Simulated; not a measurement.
# C2FMg: results and run times by method

C2FMg has 4 atoms, and is taken here with a charge of +1 and with spin multiplicity 3, which need not be its ground state. A run at the PBE0/def2-TZVPD level (149 basis functions) took 19 s, on 1 thread of an AMD EPYC (Zen 3). Every run below took under a minute.

Neighbour distances: Mg–C 1.93 Å, C–F 1.26 Å, C–C 1.22 Å. Single point, computed with an electronic-structure code. Settings: def2-TZVPD (149 functions); unrestricted. PBE0 took 19 s on 1 thread of an AMD EPYC (Zen 3). Result: energy −375.43049 hartree.

Another geometry was used too. Neighbour distances: Mg–C 1.97 Å, C–F 1.25 Å, C–C 1.21 Å. Single point, run with an electronic-structure code. Settings: def2-SVP (60 functions); unrestricted; no search from other starts. r²SCAN-D4 took 27 s on 1 thread of an AMD EPYC (Zen 3). Result: energy −375.33151 hartree.

The PBE0/def2-TZVPD run was launched with `dft run input.yaml --threads 1 --pin off --max-ram 2610MiB --events-out events.jsonl --progress --plain --runs-dir runs`.

Each time is the wall time of a single run on a host shared with other jobs, which makes it rough. The program was a development build of December 2026, and later builds may differ in speed. Unless noted, its times include a search for a lower state from other starts. The results hold for the settings shown, and need not be converged.
